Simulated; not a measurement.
CH4O2Sn: results and run times by method

CH4O2Sn has 8 atoms, and is taken here as neutral and with spin multiplicity 1. A run at the CCSD(T)/def2-TZVPP level (199 basis functions) needed 3.2 min, on 2 threads of an Arm Neoverse V1. Every run below took under five minutes.

Neighbour distances include: Sn–O 2.02 to 2.45 Å, C–O 1.21 Å, Sn–H 1.79 Å, O–H 0.96 Å. Single points, computed with an electronic-structure code. Settings: core potential. Each one ran with 2 threads of an Arm Neoverse V1.

Method      Basis                       Energy (hartree)  Correlation energy (hartree)  HOMO–LUMO gap (eV)  Dipole (D)  Wall time  Notes
BLYP-D4     def2-TZVPP (199 functions)  −405.26673        –                             1.86                –           2.8 s
revPBE-D4   def2-TZVPP (199 functions)  −405.34280        –                             1.87                –           2.7 s
B97M-V      def2-TZVPP (199 functions)  −405.29003        –                             2.27                –           13 s
r²SCAN-D4   def2-TZVPP (199 functions)  −405.31792        –                             2.25                2.94        7.0 s      also forces
HSE06-D4    def2-TZVPP (199 functions)  −405.12072        –                             3.18                –           4.0 s
PBE0-D4     def2-TZVPP (199 functions)  −405.13175        –                             3.97                –           3.7 s
r²SCAN0-D4  def2-TZVPP (199 functions)  −405.25574        –                             4.26                –           6.5 s
PBE-QIDH    def2-TZVPP (199 functions)  −404.90027        –                             –                   –           8.5 s      7 frozen orbitals
MP2         def2-QZVPP (373 functions)  −404.58049        −1.22117                      –                   –           25 s       7 frozen orbitals
RPA@PBE     def2-TZVPP (199 functions)  −404.73899        −1.45446                      –                   –           11 s       7 frozen orbitals
CCSD(T)     def2-TZVPP (199 functions)  −404.35109        −1.00303                      –                   –           3.2 min    7 frozen orbitals

On like hardware and at like settings, PBE-QIDH/def2-TZVPP took about 3.1 times as long as BLYP-D4/def2-TZVPP, RPA@PBE/def2-TZVPP about 3.8 times and CCSD(T)/def2-TZVPP about 69 times. No ratio to BLYP-D4/def2-TZVPP is drawn for r²SCAN-D4/def2-TZVPP or MP2/def2-QZVPP, since the runs differ in settings.

The CCSD(T)/def2-TZVPP run was launched with:
    dft run in.yaml --threads 2 --pin off --events-out ev --progress --plain --max-ram 4352MiB

Times are wall-clock times, each measured once on a shared host, where other jobs can slow it. The times of the program are those of a development build of December 2026. Unless noted, its times include a search for a lower state from other starts. The results hold for the settings shown, and need not be converged.
